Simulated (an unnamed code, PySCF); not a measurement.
# How long does PBE0 take for C3H7BF2O2?

C3H7BF2O2 (SMILES COCB(F)OCF) has 15 atoms, and is taken here as neutral and with spin multiplicity 1. An NMR calculation at the PBE0/pcSseg-1 level (171 basis functions) needed 19 s in PySCF, on 1 thread of an Intel Xeon 6975P-C (Granite Rapids).

Neighbour distances include: C–F 1.37 Å, C–O 1.38 to 1.42 Å, B–F 1.33 Å, B–O 1.34 Å. Single points, computed with the unnamed code. Each one ran with 4 threads of an Arm Neoverse V1.
- r²SCAN-D4 (def2-SVP, 147 functions; no search from other starts): energy −492.98121 hartree
- HF (STO-3G, 47 functions): energy −484.54420 hartree

Another geometry was used too. Neighbour distances include: C–F 1.37 Å, C–O 1.37 to 1.41 Å, B–F 1.32 Å, B–O 1.35 Å. NMR calculation with field gradients, computed with PySCF 2.14.0 (with in-house routines). Settings: pcSseg-1 (171 functions); density fitting. PBE0 took 19 s on 1 thread of an Intel Xeon 6975P-C (Granite Rapids). Result: mean C shielding 109.1 ppm, mean H shielding 27.59 ppm, HOMO–LUMO gap 7.97 eV.

The r²SCAN-D4/def2-SVP run was launched with `dft run input.yaml --threads 4 --pin off --max-ram 7830MiB --events-out events.jsonl --progress --plain --runs-dir runs`.

Times are wall-clock times, each measured once on a host shared with other jobs, which makes it rough. The results hold for the settings shown, and need not be converged.
